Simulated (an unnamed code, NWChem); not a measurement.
# How long does CCSD(T) take for C8H18?

C8H18 (SMILES CCCC(C)(C)CC) has 26 atoms, and is taken here as neutral and with spin multiplicity 1. A run at the CCSD(T)/def2-TZVPP level (500 basis functions) finished in 54 s in the unnamed code, on one NVIDIA H100 GPU and 4 threads of an AMD EPYC 7R13 (Zen 3).

Neighbour distances: C–C 1.52 to 1.54 Å, C–H 1.09 to 1.10 Å. Single points, computed with the unnamed code. Each one ran with one NVIDIA H100 GPU and 4 threads of an AMD EPYC 7R13 (Zen 3).

| Method | Basis | Energy (hartree) | Correlation energy (hartree) | HOMO–LUMO gap (eV) | Dipole (D) | Wall time | Notes |
| --- | --- | --- | --- | --- | --- | --- | --- |
| PBE-D4 | def2-TZVPP (500 functions) | −315.37236 | – | 7.37 | 0.07 | 11 s | also forces |
| r²SCAN-D4 | def2-TZVPP (500 functions) | −315.61769 | – | 8.28 | 0.07 | 12 s | also forces |
| PBE0-D4 | def2-TZVPP (500 functions) | −315.43789 | – | 9.49 | – | 9.0 s |  |
| ωB97M-V | def2-TZVPP (500 functions) | −315.62446 | – | 13.22 | 0.07 | 12 s | also forces |
| ωB97X-V | def2-TZVPP (500 functions) | −315.73527 | – | 13.73 | – | 14 s |  |
| B2PLYP | def2-TZVPP (500 functions) | −315.50019 | – | – | – | 14 s | 8 frozen orbitals |
| MP2 | def2-QZVPP (996 functions) | −315.06994 | −1.51561 | – | – | 13 s | 8 frozen orbitals |
| CCSD(T) | def2-TZVPP (500 functions) | −315.11706 | −1.57753 | – | – | 54 s | 8 frozen orbitals |

No ratio to PBE-D4/def2-TZVPP is drawn for the higher levels, because of different settings or a GPU on a shared host.

Neighbour distances: C–C 1.52 to 1.54 Å, C–H 1.09 to 1.10 Å. Single points with forces, computed with NWChem 7.3.0. Each one ran with 1 thread of an AMD EPYC 9R45 (Zen 5).

| Method | Basis | Energy (hartree) | Correlation energy (hartree) | HOMO–LUMO gap (eV) | Dipole (D) | Notes |
| --- | --- | --- | --- | --- | --- | --- |
| B3LYP | 6-31G* (148 functions) | −315.69663 | – | 10.14 | 0.08 |  |
| MP2 | 6-31G (108 functions) | −314.04023 | −0.74514 | – | – | 8 frozen orbitals |

The CCSD(T)/def2-TZVPP run was launched with `dft run in.yaml --threads 4 --pin off --events-out ev --progress --plain --max-ram 66560MiB --backend cuda --devices 0, --max-vram 37GiB`.

Each time is the wall time of a single run on a host shared with other jobs, which makes it rough. Other jobs may have used the GPU too. The unnamed code was a development build of December 2026, and later builds may differ in speed. Unless noted, its times include a search for a lower state from other starts. The results hold for the settings shown, and need not be converged.
